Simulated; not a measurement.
What r²SCAN and CCSD(T) cost for C2H2BFLi

C2H2BFLi has 7 atoms, and is taken here with a charge of +1 and with spin multiplicity 1. A run at the CCSD(T)/def2-TZVP level (150 basis functions) took 32 s, on 1 thread of an Arm Neoverse V2.

Neighbour distances include: B–F 1.41 Å, C–C 1.22 Å, Li–F 1.76 Å, B–C 1.49 Å. Single points, run with an electronic-structure code. Each run used 1 thread of an Arm Neoverse V2.

Method   Basis                       Energy (hartree)  Correlation energy (hartree)  HOMO–LUMO gap (eV)  Wall time  Notes
PBE0     def2-TZVPD (186 functions)  −209.24428        –                             6.20                6.0 s      also forces
CCSD(T)  def2-TZVP (150 functions)   −209.09168        −0.71294                      –                   32 s       4 frozen orbitals

No ratio is drawn from the two times, since the runs differ in settings.

Another geometry was used too. Neighbour distances include: B–F 1.39 Å, C–C 1.21 Å, Li–F 1.70 Å, B–C 1.49 Å. Single point, run with an electronic-structure code. Settings: def2-SVP (75 functions); no search from other starts. r²SCAN-D4 took 1.7 s on 1 thread of an Arm Neoverse V2. Result: energy −209.14211 hartree.

The CCSD(T)/def2-TZVP run was launched with:
    dft run input.yaml --threads 1 --pin off --max-ram 2610MiB --events-out events.jsonl --progress --plain --runs-dir runs

Each time is the wall time of a single run on a host shared with other jobs, which makes it rough. The times of the program are those of a development build of December 2026. Unless noted, its times include a search for a lower state from other starts. Results belong to these settings; their convergence is not shown here.
